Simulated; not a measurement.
# The cost of calculations on TiSnS4

The system is a crystal of composition TiSnS4. A run at the HSE06 level (6 atoms, 6×6×2 k mesh) finished in 16 min, on 1 thread of an Intel Xeon Platinum 8488C (Sapphire Rapids).

Cell: 6 atoms, space group P-3m1, edges of 3.574, 3.574 and 13.493 Å, angles of 90°, 90° and 120°, 24.87 Å³ per atom. Single points, run with an electronic-structure code. Settings: no spin polarisation. Hardware for each run: 1 thread of an Intel Xeon Platinum 8488C (Sapphire Rapids).

| Method | Basis | k mesh | Gap (eV) | Pressure (GPa) | Largest force (eV/Å) | Wall time | Notes |
| --- | --- | --- | --- | --- | --- | --- | --- |
| PBE | PAW, 420 eV | 12×12×4 | 0.51 | – | – | 20 s | started from an earlier run; also bands on a path |
| r²SCAN | PAW, 500 eV | 12×12×4 | 0.75 | −1.4 | 0.300 | 55 s | also forces and stress |
| HSE06 | PAW, 420 eV | 6×6×2 | 1.30 | −2.2 | 0.511 | 16 min | also forces, stress, bands on a path, DOS, populations and fields on a grid |

No ratio to PBE is drawn for r²SCAN or HSE06, since the runs differ in settings.

The HSE06 run was launched with `dft run input.yaml --threads 1 --pin off --max-ram 2560MiB --backend cpu --events-out ev --progress --plain --runs-dir out`.

Each time is the wall time of a single run on a host shared with other jobs, which makes it rough. The program was a development build of December 2026, and later builds may differ in speed. Gaps are read on the k mesh, which can miss the band edges. Results belong to these settings; their convergence is not shown here.
